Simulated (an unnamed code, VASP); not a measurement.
# How long does HSE06 take for NdAs?

The system is a crystal of composition NdAs. A run at the HSE06 level (4 atoms, 3×4×3 k mesh) needed 1.9 min in the unnamed code, on 4 threads of an Arm Neoverse V2.

Cell: 4 atoms, space group Fm-3m, edges of 7.342, 4.239 and 4.239 Å, angles of 90°, 90° and 54.7°, 26.93 Å³ per atom. Single point with forces and stress, computed with the unnamed code. Settings: plane waves to 420 eV with PAW; a 3×4×3 k mesh; no spin polarisation. HSE06 took 1.9 min on 4 threads of an Arm Neoverse V2. Result: no gap, pressure −0.2 GPa.

Another cell: 2 atoms, space group Fm-3m, edges of 4.213 Å, angles of 60°, 26.44 Å³ per atom. Single point, run with VASP 6.6.1. Settings: plane waves to 600 eV with PAW (As, Nd); an 8×8×8 k mesh; no spin polarisation; PBEsol+U (U = 6 eV on Nd). Result: no gap, pressure −4.5 GPa.

The HSE06 run was launched with `dft run input.yaml --threads 4 --pin off --max-ram 10240MiB --backend cpu --events-out ev --progress --plain --runs-dir out`.

Times are wall-clock times, each measured once on a shared host, where other jobs can slow it. The unnamed code was a development build of December 2026, and later builds may differ in speed. The 3×4×3 mesh is coarse, and a denser one would cost more. Results belong to these settings; their convergence is not shown here.
